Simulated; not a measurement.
# CH5AlO2S at 12 levels of theory: results, times and hardware

CH5AlO2S has 10 atoms, and is taken here as neutral and with spin multiplicity 1. A run at the CCSD(T)/def2-TZVPP level (247 basis functions) needed 2.6 min, on 4 threads of an Intel Xeon at 2.5 GHz. Every run below took under five minutes.

Neighbour distances include: Al–S 2.03 Å, Al–O 1.70 to 1.89 Å, C–O 1.44 Å, O–H 0.96 to 0.97 Å. The geometry need not be a minimum. Single points, computed with an electronic-structure code. Each one ran with 4 threads of an Intel Xeon at 2.5 GHz.

| Method | Basis | Energy (hartree) | Correlation energy (hartree) | HOMO–LUMO gap (eV) | Wall time | Notes |
| --- | --- | --- | --- | --- | --- | --- |
| LDA | def2-TZVPP (247 functions) | −828.51901 | – | – | 2.3 s |  |
| PBE-D4 | def2-TZVPP (247 functions) | −831.87920 | – | – | 3.1 s |  |
| B97M-V | def2-TZVPP (247 functions) | −832.19231 | – | – | 10 s |  |
| r²SCAN-D4 | def2-TZVPP (247 functions) | −832.24987 | – | – | 5.5 s |  |
| HF | STO-3G (38 functions) | −820.19877 | – | – | 0.35 s |  |
| B3LYP-D4 | def2-TZVPP (247 functions) | −832.45419 | – | – | 5.5 s |  |
| PBE0-D4 | def2-TZVPP (247 functions) | −831.93954 | – | 5.19 | 5.5 s |  |
| ωB97M-V | def2-TZVPP (247 functions) | −832.29415 | – | – | 14 s |  |
| PBE-QIDH | def2-TZVPP (247 functions) | −831.73785 | – | – | 11 s | 13 frozen orbitals |
| MP2 | def2-QZVPP (461 functions) | −831.17891 | −0.97774 | – | 38 s | 13 frozen orbitals |
| RPA@PBE | def2-TZVPP (247 functions) | −831.56285 | −1.44960 | – | 11 s | 13 frozen orbitals |
| CCSD(T) | def2-TZVPP (247 functions) | −831.14920 | −0.97590 | – | 2.6 min | 13 frozen orbitals |

At the same numerical settings on the same kind of machine, PBE-QIDH/def2-TZVPP took about 3.5 times as long as PBE-D4/def2-TZVPP, RPA@PBE/def2-TZVPP about 3.4 times and CCSD(T)/def2-TZVPP about 50 times. No ratio to PBE-D4/def2-TZVPP is drawn for MP2/def2-QZVPP, since the runs differ in settings.

The CCSD(T)/def2-TZVPP run was launched with `dft run in.yaml --threads 4 --pin off --events-out ev --progress --plain --max-ram 9574MiB`.

Times are wall-clock times, each measured once on a host shared with other jobs, which makes it rough. The program was a development build of December 2026, and later builds may differ in speed. Unless noted, its times include a search for a lower state from other starts. Results belong to these settings; their convergence is not shown here.
